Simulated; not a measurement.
# What PBE and CCSD(T) cost for CH6CuNO

CH6CuNO has 10 atoms, and is taken here with a charge of +1 and with spin multiplicity 2. A run at the CCSD(T)/def2-TZVP level (174 basis functions) finished in 6.5 s, on one NVIDIA H100 GPU and 2 threads of an AMD EPYC 7R13 (Zen 3), building on an earlier run. Every run below took under a minute.

Neighbour distances include: Cu–O 1.79 Å, Cu–N 1.92 Å, C–O 1.39 Å, N–H 1.03 Å. Single points, computed with an electronic-structure code. Settings: def2-TZVP (174 functions); unrestricted; no search from other starts; started from an earlier run.

| Method | Energy (hartree) | Correlation energy (hartree) | Wall time | Hardware | Notes |
| --- | --- | --- | --- | --- | --- |
| PBE-D4 | −1811.60860 | – | 4.8 s | 2 threads, AMD EPYC 7R13 (Zen 3) |  |
| r²SCAN-D4 | −1811.94396 | – | 8.5 s | 2 threads, AMD EPYC 7R13 (Zen 3) |  |
| PBE0-D4 | −1811.60334 | – | 14 s | 2 threads, AMD EPYC 7R13 (Zen 3) |  |
| CCSD(T) | −1810.49718 | −1.04197 | 6.5 s | 1 × NVIDIA H100 + 2 threads, AMD EPYC 7R13 (Zen 3) | 12 frozen orbitals |

No ratio to PBE-D4 is drawn for r²SCAN-D4, PBE0-D4 or CCSD(T), because of different hardware or settings or a start from an earlier run. A busy host probably lengthened the run of CCSD(T).

The CCSD(T) run was launched with `dft run in.yaml --threads 2 --pin off --events-out ev --progress --plain --max-ram 32768MiB --backend cuda --devices 0, --max-vram 18GiB`.

Times are wall-clock times, each measured once on a shared host, where other jobs can slow it. Other jobs may have used the GPU too. The program was a development build of December 2026, and later builds may differ in speed. Results belong to these settings; their convergence is not shown here.
